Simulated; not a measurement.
# Timings for CH3GaS: HF and r²SCAN

CH3GaS has 6 atoms, and is taken here as neutral and with spin multiplicity 1. A run at the r²SCAN-D4/def2-SVP level (79 basis functions) took 1.1 s, on 2 threads of an Arm Neoverse V1. Every run below took under ten seconds.

Neighbour distances: Ga–C 1.97 Å, C–S 1.63 Å, S–H 1.43 Å. No bond of normal length joins CHGaS, H and H, which come within 0.82 Å. Single points, run with an electronic-structure code. Each one ran with 2 threads of an Arm Neoverse V1.
- r²SCAN-D4 (def2-SVP, 79 functions; no search from other starts): 1.1 s; energy −2362.33413 hartree
- HF (STO-3G, 35 functions): 0.46 s; energy −2332.91952 hartree

No cost ratio is given, since the runs differ in settings.

The r²SCAN-D4/def2-SVP run was launched with `dft run input.yaml --threads 2 --pin off --max-ram 4350MiB --events-out events.jsonl --progress --plain --runs-dir runs`.

Times are wall-clock times, each measured once on a host shared with other jobs, which makes it rough. The program was a development build of December 2026, and later builds may differ in speed. Unless noted, its times include a search for a lower state from other starts. The results hold for the settings shown, and need not be converged.
